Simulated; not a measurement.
What PBE and CCSD(T) cost for Li6H7

Li6H7 has 13 atoms, and is taken here with a charge of −1 and with spin multiplicity 1. A run at the CCSD(T)/def2-TZVPPD level (251 basis functions) took 8.2 min, on 4 threads of an Arm Neoverse V2, building on an earlier run. Every run below took under ten minutes.

Neighbour distances: Li–Li 2.38 to 2.92 Å, Li–H 1.72 to 1.97 Å. Single points, computed with an electronic-structure code. Settings: no search from other starts; started from an earlier run. Each run used 4 threads of an Arm Neoverse V2.

Method     Basis                        Energy (hartree)  Correlation energy (hartree)  HOMO–LUMO gap (eV)  Wall time  Notes
BLYP-D4    def2-TZVPD (165 functions)   −49.40064         –                             1.62                1.9 s
PBE-D4     def2-TZVPD (165 functions)   −49.25627         –                             1.67                1.9 s      also forces
r²SCAN-D4  def2-TZVPD (165 functions)   −49.37482         –                             2.31                3.0 s
PBE0-D4    def2-TZVPD (165 functions)   −49.29177         –                             3.03                1.5 s
PBE-QIDH   def2-TZVPD (165 functions)   −49.29366         –                             –                   2.8 s      no frozen orbitals
CCSD(T)    def2-TZVPPD (251 functions)  −49.31283         −0.49154                      –                   8.2 min    no frozen orbitals

No ratio to PBE-D4/def2-TZVPD is drawn for the higher levels, since the runs differ in settings. The highest filled level lies above zero in at least one run, where the extra charge is then held only by the finite basis.

The CCSD(T)/def2-TZVPPD run was launched with:
    dft run in.yaml --threads 4 --pin off --events-out ev --progress --plain --max-ram 3916MiB

Each time is the wall time of a single run on a host shared with other jobs, which makes it rough. The program was a development build of December 2026, and later builds may differ in speed. Results belong to these settings; their convergence is not shown here.
